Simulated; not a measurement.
# The cost of calculations on GdTiGe

The system is a crystal of composition GdTiGe. A run at the PBE0 level (6 atoms, 4×4×4 k mesh) needed 4.4 min, on 8 threads of an Intel Xeon at 2.5 GHz (Skylake/Cascade Lake), building on an earlier run. Every run below took under five minutes.

Starting cell: 6 atoms, space group P4/nmm, edges of 4.061, 4.061 and 7.756 Å, angles of 90°, 21.32 Å³ per atom. Relaxations at fixed volume, computed with an electronic-structure code. Further output: populations. Settings: a 6×6×4 k mesh; spin-polarised; started from an earlier run. Each run used 8 threads of an Arm Neoverse V1.
- BLYP-D3(BJ)+U (plane waves to 420 eV with PAW; U = 6 eV on Gd): 30 s; no gap, net moment 14.38 μB
- r²SCAN-D4+U (plane waves to 500 eV with PAW; U = 4 eV on Gd): 78 s; no gap, net moment 13.17 μB

No ratio is drawn from the two times, since the runs differ in settings.

The cell is the same as at the start above. Single points with forces, stress and populations, run with an electronic-structure code. Settings: plane waves to 420 eV with PAW; a 4×4×4 k mesh; spin-polarised. Each run used 8 threads of an Intel Xeon at 2.5 GHz (Skylake/Cascade Lake).
- PBE (also fields on a grid): 15 s; no gap, pressure 0.6 GPa, largest force 0.088 eV/Å, net moment 15.13 μB
- PBE0 (started from an earlier run; also DOS): 4.4 min; no gap, pressure 0.1 GPa, largest force 0.118 eV/Å, net moment 13.53 μB

No cost ratio is given, since the runs differ in settings.

The PBE0 run was launched with `dft run input.yaml --threads 8 --pin off --max-ram 12288MiB --backend cpu --events-out ev --progress --plain --runs-dir out`.

Times are wall-clock times, each measured once on a host shared with other jobs, which makes it rough. The program was a development build of December 2026, and later builds may differ in speed. With spin, its times can include a search for a lower state. Results belong to these settings; their convergence is not shown here.
